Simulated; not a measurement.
How long does HSE06 take for AlSi31C32?

The system is a supercell of composition AlSi31C32 with a charge of −1 per cell. A run at the HSE06 level (64 atoms, 1×1×1 shifted k mesh) took 92 s, on 7 threads of an Arm Neoverse V2. Every run below took under five minutes.

Cell: 64 atoms, edges of 8.714 Å, angles of 90°, 10.34 Å³ per atom. Single points with forces, populations and analysis of states, computed with an electronic-structure code. Settings: a 1×1×1 shifted k mesh; no spin polarisation; symmetry off.

Method  Basis        Gap (eV)  Largest force (eV/Å)  Wall time  Hardware
LDA     PAW, 420 eV  2.31      0.030                 2.3 s      1 × NVIDIA H100 + 2 threads, AMD EPYC 7R13 (Zen 3)
PBE     PAW, 420 eV  2.36      0.034                 2.6 s      1 × NVIDIA H100 + 2 threads, AMD EPYC 7R13 (Zen 3)
r²SCAN  PAW, 500 eV  2.76      0.045                 17 s       7 threads, Arm Neoverse V2
HSE06   PAW, 420 eV  –         0.030                 92 s       7 threads, Arm Neoverse V2
PBE0    PAW, 420 eV  –         0.032                 15 s       1 × NVIDIA H100 + 2 threads, AMD EPYC 7R13 (Zen 3)

No ratio to PBE is drawn for r²SCAN, HSE06 or PBE0, because of different hardware or settings or a GPU on a shared host. At one k point in this cell, the results of HSE06 and PBE0 may be off.

The HSE06 run was launched with:
    dft run in.yaml --threads 7 --pin off --max-ram 13300MiB --runs-dir r --events-out ev --progress --plain

Times are wall-clock times, each measured once on a shared host, where other jobs can slow it. Other jobs may have used the GPU too. The times of the program are those of a development build of December 2026. Gaps lie between the cell's highest filled and lowest empty level on the k mesh. The 1×1×1 mesh is coarse, and a denser one would cost more. Results belong to these settings; their convergence is not shown here.
